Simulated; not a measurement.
# CH5NSZn: results and run times by method

CH5NSZn has 9 atoms, and is taken here as neutral and with spin multiplicity 1. A run at the r²SCAN-D4/def2-SVP level (102 basis functions) finished in 1.8 s, on 2 threads of an Arm Neoverse V2. Every run below took under ten seconds.

Neighbour distances include: Zn–S 2.62 Å, C–S 1.84 Å, C–N 1.44 Å, S–H 1.37 Å. Single points, run with an electronic-structure code. Each run used 2 threads of an Arm Neoverse V2.
- r²SCAN-D4 (def2-SVP, 102 functions; no search from other starts): 1.8 s; energy −2272.86548 hartree
- HF (STO-3G, 42 functions): 1.4 s; energy −2244.37786 hartree

No cost ratio is given, since the runs differ in settings.

The r²SCAN-D4/def2-SVP run was launched with `dft run input.yaml --threads 2 --pin off --max-ram 4350MiB --events-out events.jsonl --progress --plain --runs-dir runs`.

Times are wall-clock times, each measured once on a shared host, where other jobs can slow it. The times of the program are those of a development build of December 2026. Unless noted, its times include a search for a lower state from other starts. The results hold for the settings shown, and need not be converged.
